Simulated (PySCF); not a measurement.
# The cost of calculations on Ge2PH7S

Ge2PH7S (SMILES [PH2][GeH2][S][GeH3]) has 11 atoms, and is taken here as neutral and with spin multiplicity 1. An NMR calculation at the B3LYP/pcSseg-1 level (165 basis functions) took 20 s in PySCF, on 1 thread of an Arm Neoverse V1. Every run below took under a minute.

Neighbour distances: Ge–S 2.23 Å, Ge–P 2.33 Å, Ge–H 1.54 Å, P–H 1.43 Å. NMR calculations, run with PySCF 2.14.0 (with in-house routines). Settings: pcSseg-1 (165 functions); density fitting.
- OPBE: 24 s on 1 thread of an Arm Neoverse V1; mean H shielding 27.10 ppm, HOMO–LUMO gap 5.04 eV
- PBE: 25 s on 1 thread of an Arm Neoverse V1; mean H shielding 26.98 ppm, HOMO–LUMO gap 4.85 eV
- B3LYP: 20 s on 1 thread of an Arm Neoverse V1; mean H shielding 27.35 ppm, HOMO–LUMO gap 6.39 eV
- PBE0: 15 s on 1 thread of an Arm Neoverse V2; mean H shielding 27.19 ppm, HOMO–LUMO gap 6.85 eV

On like hardware and at like settings, B3LYP took about 0.83 times as long as OPBE. A ratio under one can come from fewer iterations or a quieter host. No ratio to OPBE is drawn for PBE0, since the runs differ in hardware.

Each time is the wall time of a single run on a shared host, where other jobs can slow it. Results belong to these settings; their convergence is not shown here.
